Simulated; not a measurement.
# What r²SCAN and HSE06 cost for MoSi32C31

The system is a supercell of composition MoSi32C31. A run at the HSE06 level (64 atoms, 1×1×1 shifted k mesh) finished in 4.3 min, on 7 threads of an Arm Neoverse V2.

Cell: 64 atoms, edges of 8.714 Å, angles of 90°, 10.34 Å³ per atom. Single points with forces, populations and analysis of states, run with an electronic-structure code. Settings: a 1×1×1 shifted k mesh; spin-polarised; symmetry off. Hardware for each run: 7 threads of an Arm Neoverse V2.

| Method | Basis | Gap (eV) | Largest force (eV/Å) | Net moment (μB) | Wall time |
| --- | --- | --- | --- | --- | --- |
| r²SCAN | PAW, 500 eV | 0.98 | 0.992 | 2.00 | 51 s |
| HSE06 | PAW, 420 eV | – | 0.807 | – | 4.3 min |

No cost ratio is given, since the runs differ in settings. At one k point in this cell, the results of HSE06 may be off. The forces show that the atoms are well away from equilibrium.

The HSE06 run was launched with `dft run in.yaml --threads 7 --pin off --max-ram 13300MiB --runs-dir r --events-out ev --progress --plain`.

Each time is the wall time of a single run on a shared host, where other jobs can slow it. The program was a development build of December 2026, and later builds may differ in speed. With spin, its times can include a search for a lower state. Gaps lie between the cell's highest filled and lowest empty level on the k mesh. The 1×1×1 mesh is coarse, and a denser one would cost more. The results hold for the settings shown, and need not be converged.
